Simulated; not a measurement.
# Ge3F5: results and run times by method

Ge3F5 has 8 atoms, and is taken here with a charge of −1 and with spin multiplicity 3, which need not be its ground state. A run at the PBE0-D4/def2-TZVP level (299 basis functions) needed 56 s, on 4 threads of an Arm Neoverse V1. Every run below took under a minute.

Neighbour distances: Ge–Ge 2.65 to 2.67 Å, Ge–F 1.74 to 1.99 Å. Single points, run with an electronic-structure code. Settings: def2-TZVP (299 functions); unrestricted; no search from other starts. Each one ran with 4 threads of an Arm Neoverse V1.
- LDA (started from an earlier run): 4.9 s; energy −6718.10490 hartree
- PBE-D4 (started from an earlier run): 10 s; energy −6729.31119 hartree
- PBE0-D4: 56 s; energy −6729.43825 hartree

No ratio to PBE-D4 is drawn for PBE0-D4, since the runs differ in settings. The highest filled level lies above zero in at least one run, where the extra charge is then held only by the finite basis.

The PBE0-D4 run was launched with `dft run in.yaml --threads 4 --pin off --events-out ev --progress --plain --max-ram 6963MiB`.

Each time is the wall time of a single run on a shared host, where other jobs can slow it. The program was a development build of December 2026, and later builds may differ in speed. Results belong to these settings; their convergence is not shown here.
